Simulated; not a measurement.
HS2OI: results and run times by method

HS2OI (SMILES OSSI) has 5 atoms, and is taken here as neutral and with spin multiplicity 3, which need not be its ground state. A run at the PBE0/def2-TZVPD level (200 basis functions) needed 16 s, on 2 threads of an AMD EPYC 9R14 (Zen 4). Every run below took under a minute.

Neighbour distances: S–I 2.53 Å, S–S 2.00 Å, S–O 1.67 Å, O–H 0.97 Å. Single point, run with an electronic-structure code. Settings: def2-TZVPD (200 functions); unrestricted; core potential. PBE0 took 16 s on 2 threads of an AMD EPYC 9R14 (Zen 4). Result: energy −1169.56377 hartree.

Another geometry was used too. Neighbour distances: S–I 2.42 Å, S–S 1.98 Å, S–O 1.65 Å, O–H 0.96 Å. Single point, run with an electronic-structure code. Settings: def2-SVP (81 functions); unrestricted; no search from other starts; core potential. r²SCAN-D4 took 1.8 s on 2 threads of an AMD EPYC 9R14 (Zen 4). Result: energy −1169.52791 hartree.

The PBE0/def2-TZVPD run was launched with:
    dft run input.yaml --threads 2 --pin off --max-ram 4350MiB --events-out events.jsonl --progress --plain --runs-dir runs

Each time is the wall time of a single run on a host shared with other jobs, which makes it rough. The times of the program are those of a development build of December 2026. Unless noted, its times include a search for a lower state from other starts. The results hold for the settings shown, and need not be converged.
